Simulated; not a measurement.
# IrGe8 at 2 levels of theory: results, times and hardware

IrGe8 has 9 atoms, and is taken here as neutral and with spin multiplicity 2. A run at the r²SCAN-D4/def2-SVP level (288 basis functions) took 84 s, on 6 threads of an Intel Xeon at 2.5 GHz, building on an earlier run. Every run below took under five minutes.

Neighbour distances: Ir–Ge 2.35 to 3.12 Å, Ge–Ge 2.53 to 2.96 Å. Single points, computed with an electronic-structure code. Settings: def2-SVP (288 functions); unrestricted; no search from other starts; core potential. Each run used 6 threads of an Intel Xeon at 2.5 GHz.
- PBE-D4: 39 s; energy −16716.18043 hartree
- r²SCAN-D4 (started from an earlier run): 84 s; energy −16718.57992 hartree

No ratio is drawn from the two times, since the runs differ in settings.

The r²SCAN-D4 run was launched with `dft run in.yaml --threads 6 --pin off --events-out ev --progress --plain --max-ram 7833MiB`.

Each time is the wall time of a single run on a host shared with other jobs, which makes it rough. The times of the program are those of a development build of December 2026. The results hold for the settings shown, and need not be converged.
